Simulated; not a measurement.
# Timings for Zn2Se2: PBE, CCSD(T) and more

Zn2Se2 has 4 atoms, and is taken here as neutral and with spin multiplicity 1. A run at the CCSD(T)/def2-SVP level (126 basis functions) took 7.5 s, on 4 threads of an Arm Neoverse V1, building on an earlier run. Every run below took under a minute.

Neighbour distances: Zn–Se 2.35 Å, Zn–Zn 2.42 Å. Single points, computed with an electronic-structure code. Settings: no search from other starts. Hardware for each run: 4 threads of an Arm Neoverse V1.

| Method | Basis | Energy (hartree) | Correlation energy (hartree) | HOMO–LUMO gap (eV) | Wall time | Notes |
| --- | --- | --- | --- | --- | --- | --- |
| PBE-D4 | def2-TZVP (192 functions) | −8360.76415 | – | 1.60 | 2.9 s | started from an earlier run |
| revPBE-D4 | def2-TZVP (192 functions) | −8361.38040 | – | 1.64 | 3.0 s | started from an earlier run |
| B97M-V | def2-TZVP (192 functions) | −8360.41256 | – | 1.84 | 13 s | started from an earlier run |
| r²SCAN-D4 | def2-TZVP (192 functions) | −8361.96276 | – | 1.99 | 7.5 s | started from an earlier run |
| HF | 6-31G (108 functions) | −8354.04919 | – | 7.96 | 1.6 s |  |
| HSE06-D4 | def2-TZVP (192 functions) | −8360.95528 | – | 2.59 | 7.0 s | started from an earlier run |
| ωB97M-V | def2-TZVP (192 functions) | −8361.54837 | – | 6.93 | 19 s | started from an earlier run |
| ωB97X-V | def2-TZVP (192 functions) | −8361.21807 | – | 7.22 | 15 s | started from an earlier run |
| MP2 | def2-TZVP (192 functions) | −8356.75829 | −1.35520 | – | 6.5 s | 36 frozen orbitals; started from an earlier run |
| RPA@PBE | def2-TZVP (192 functions) | −8357.09197 | −1.80654 | – | 6.5 s | 36 frozen orbitals; started from an earlier run |
| CCSD(T) | def2-SVP (126 functions) | −8355.35870 | −1.03938 | – | 7.5 s | 36 frozen orbitals; started from an earlier run |

No ratio to PBE-D4/def2-TZVP is drawn for the higher levels, because of different settings or a start from an earlier run.

The CCSD(T)/def2-SVP run was launched with `dft run in.yaml --threads 4 --pin off --events-out ev --progress --plain --max-ram 3916MiB`.

Times are wall-clock times, each measured once on a host shared with other jobs, which makes it rough. The program was a development build of December 2026, and later builds may differ in speed. Results belong to these settings; their convergence is not shown here.
